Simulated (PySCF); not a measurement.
# Timings for DyH5S3O: HF and CAM-B3LYP

DyH5S3O has 10 atoms, and is taken here as neutral and with spin multiplicity 1. A run at the CAM-B3LYP level (126 basis functions) finished in 12 s in PySCF, on 2 threads of an Arm Neoverse V2, building on an earlier run. Every run below took under a minute.

Neighbour distances: Dy–S 2.60 to 2.61 Å, Dy–O 2.38 Å, S–H 1.35 to 1.36 Å, O–H 0.97 Å. Single points with forces, computed with PySCF 2.14.0. Settings: Dy lcecp-1-SVP with ECP55, S def2-SVP, H def2-SVP, O def2-SVP (126 functions); density fitting; 9 f electrons in the core, outside the multiplicity; started from an earlier run. Each run used 2 threads of an Arm Neoverse V2.

| Method | Energy (hartree) | HOMO–LUMO gap (eV) | Dipole (D) | Wall time |
| --- | --- | --- | --- | --- |
| HF | −1306.78412 | 10.75 | 5.29 | 4.4 s |
| CAM-B3LYP | −1309.61145 | 7.71 | 5.11 | 12 s |

No ratio is drawn from the two times, because of a start from an earlier run.

The CAM-B3LYP run was launched with `OMP_NUM_THREADS=2 python run.py`.

Each time is the wall time of a single run on a host shared with other jobs, which makes it rough. The results hold for the settings shown, and need not be converged.
